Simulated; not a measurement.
# Timings for C3H3FN2: r²SCAN, CCSD(T) and more

C3H3FN2 (SMILES Fc1cc[nH]n1) has 9 atoms, and is taken here as neutral and with spin multiplicity 1. A run at the CCSD(T)/def2-SVP level (99 basis functions) needed 11 s, on 2 threads of an Arm Neoverse V2. Every run below took under a minute.

Neighbour distances include: C–F 1.32 Å, N–N 1.34 Å, C–N 1.32 to 1.36 Å, C–C 1.39 to 1.41 Å. Single points, run with an electronic-structure code. Each run used 2 threads of an Arm Neoverse V2.
- MP2 (def2-TZVPP, 228 functions; 6 frozen orbitals): 5.7 s; energy −324.89538 hartree, correlation energy −1.11996 hartree
- CCSD(T) (def2-SVP, 99 functions; 6 frozen orbitals): 11 s; energy −324.34851 hartree, correlation energy −0.95341 hartree

No ratio is drawn from the two times, since the runs differ in settings.

Another geometry was used too. Neighbour distances include: C–F 1.33 Å, N–N 1.33 Å, C–N 1.32 to 1.35 Å, C–C 1.37 to 1.40 Å. Single point, computed with an electronic-structure code. Settings: def2-SVP (99 functions); no search from other starts. r²SCAN-D4 took 2.0 s on 2 threads of an Arm Neoverse V2. Result: energy −325.02965 hartree, HOMO–LUMO gap 5.92 eV.

The CCSD(T)/def2-SVP run was launched with `dft run input.yaml --threads 2 --pin off --max-ram 5220MiB --events-out events.jsonl --progress --plain --runs-dir runs`.

Times are wall-clock times, each measured once on a host shared with other jobs, which makes it rough. The times of the program are those of a development build of December 2026. Unless noted, its times include a search for a lower state from other starts. Results belong to these settings; their convergence is not shown here.
